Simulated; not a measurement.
# What PBE and CCSD(T) cost for CH2NO

CH2NO has 5 atoms, and is taken here with a charge of −1 and with spin multiplicity 1. A run at the CCSD(T)/def2-TZVPPD level (148 basis functions) finished in 11 s, on 2 threads of an Intel Xeon Platinum 8488C (Sapphire Rapids). Every run below took under a minute.

Neighbour distances: C–O 1.48 Å, C–N 1.22 Å, O–H 0.97 Å, C–H 1.12 Å. Single points, run with an electronic-structure code. Hardware for each run: 2 threads of an Intel Xeon Platinum 8488C (Sapphire Rapids).

| Method | Basis | Energy (hartree) | Correlation energy (hartree) | HOMO–LUMO gap (eV) | Wall time | Notes |
| --- | --- | --- | --- | --- | --- | --- |
| BLYP-D4 | def2-TZVPPD (148 functions) | −169.31102 | – | – | 0.85 s |  |
| PBE-D4 | def2-TZVPPD (148 functions) | −169.15145 | – | – | 0.70 s |  |
| B97M-V | def2-TZVPPD (148 functions) | −169.29844 | – | – | 2.2 s |  |
| r²SCAN-D4 | def2-TZVPPD (148 functions) | −169.24230 | – | – | 1.2 s |  |
| HF | STO-3G (17 functions) | −165.89922 | – | – | 0.10 s |  |
| B3LYP-D4 | def2-TZVPPD (148 functions) | −169.34306 | – | – | 1.0 s |  |
| PBE0-D4 | def2-TZVPPD (148 functions) | −169.14110 | – | 4.03 | 0.90 s |  |
| ωB97M-V | def2-TZVPPD (148 functions) | −169.27793 | – | – | 3.6 s |  |
| B2PLYP | def2-TZVPPD (148 functions) | −169.21320 | – | – | 1.9 s | 3 frozen orbitals |
| MP2 | def2-QZVPPD (258 functions) | −169.03351 | −0.67083 | – | 4.7 s | 3 frozen orbitals |
| CCSD(T) | def2-TZVPPD (148 functions) | −169.01739 | −0.66210 | – | 11 s | 3 frozen orbitals |

On like hardware and at like settings, ωB97M-V/def2-TZVPPD took about 1.6 times as long as B97M-V/def2-TZVPPD, B2PLYP/def2-TZVPPD about 0.86 times and CCSD(T)/def2-TZVPPD about 4.8 times. A ratio under one can come from fewer iterations or a quieter host. No ratio to B97M-V/def2-TZVPPD is drawn for PBE0-D4/def2-TZVPPD or MP2/def2-QZVPPD, because of different settings or a very short run. The highest filled level lies above zero in at least one run, where the extra charge is then held only by the finite basis.

The CCSD(T)/def2-TZVPPD run was launched with `dft run in.yaml --threads 2 --pin off --events-out ev --progress --plain --max-ram 5222MiB`.

Each time is the wall time of a single run on a shared host, where other jobs can slow it. The times of the program are those of a development build of December 2026. Unless noted, its times include a search for a lower state from other starts. The results hold for the settings shown, and need not be converged.
